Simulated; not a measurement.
# The cost of calculations on Si2IF

Si2IF has 4 atoms, and is taken here as neutral and with spin multiplicity 1. A run at the CCSD(T)/def2-TZVPP level (165 basis functions) needed 87 s, on 2 threads of an Arm Neoverse V1. Every run below took under five minutes.

Neighbour distances: Si–I 2.51 to 2.81 Å, Si–Si 2.47 Å, Si–F 1.64 Å. Single points, run with an electronic-structure code. Settings: def2-TZVPP (165 functions); core potential. Hardware for each run: 2 threads of an Arm Neoverse V1.
- PBE-D4: 3.0 s; energy −976.22690 hartree
- r²SCAN-D4: 6.5 s; energy −976.63072 hartree
- B3LYP-D4: 4.0 s; energy −976.75353 hartree
- PBE0-D4: 3.8 s; energy −976.29344 hartree, HOMO–LUMO gap 2.29 eV
- ωB97M-V: 16 s; energy −976.54229 hartree
- CCSD(T) (15 frozen orbitals): 87 s; energy −974.99642 hartree, correlation energy −0.96497 hartree

With matching settings and hardware, r²SCAN-D4 took about 2.2 times as long as PBE-D4, ωB97M-V about 5.2 times and CCSD(T) about 29 times.

The CCSD(T) run was launched with `dft run in.yaml --threads 2 --pin off --events-out ev --progress --plain --max-ram 4352MiB`.

Each time is the wall time of a single run on a host shared with other jobs, which makes it rough. The program was a development build of December 2026, and later builds may differ in speed. Unless noted, its times include a search for a lower state from other starts. The results hold for the settings shown, and need not be converged.
